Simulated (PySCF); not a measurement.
# Timings for CH2BrFO2Si: PBE, B2PLYP and more

CH2BrFO2Si has 8 atoms, and is taken here with a charge of +1 and with spin multiplicity 2. A run at the B2PLYP/def2-SVP level (116 basis functions) took 9.0 min in PySCF, on 1 thread of an Arm Neoverse V1. Every run below took under ten minutes.

Neighbour distances include: Si–Br 2.18 Å, Si–F 1.58 Å, Si–O 1.67 Å, C–O 1.19 to 1.34 Å. Single points, computed with PySCF 2.14.0. Settings: unrestricted. Hardware for each run: 1 thread of an Arm Neoverse V1.

| Method | Basis | Energy (hartree) | Wall time | Notes |
| --- | --- | --- | --- | --- |
| BLYP | def2-SVP (116 functions) | −3152.37463 | 3.1 min |  |
| PBE | def2-SVP (116 functions) | −3151.56152 | 3.0 min |  |
| TPSS | def2-SVP (116 functions) | −3152.35297 | 5.5 min |  |
| r²SCAN | def2-SVP (116 functions) | −3152.21426 | 7.3 min |  |
| HF | 3-21G (75 functions) | −3133.80978 | 2.2 s |  |
| B3LYP | def2-SVP (116 functions) | −3152.41758 | 2.8 min |  |
| BHLYP | def2-SVP (116 functions) | −3152.21659 | 3.7 min |  |
| PBE0 | def2-SVP (116 functions) | −3151.65505 | 3.1 min |  |
| B2PLYP | def2-SVP (116 functions) | −3151.59993 | 9.0 min | 18 frozen orbitals |

At the same numerical settings on the same kind of machine, r²SCAN/def2-SVP took about 2.4 times as long as PBE/def2-SVP, PBE0/def2-SVP about as long and B2PLYP/def2-SVP about 3.0 times.

The B2PLYP/def2-SVP run was launched with `OMP_NUM_THREADS=1 python calc.py`.

Each time is the wall time of a single run on a shared host, where other jobs can slow it. Results belong to these settings; their convergence is not shown here.
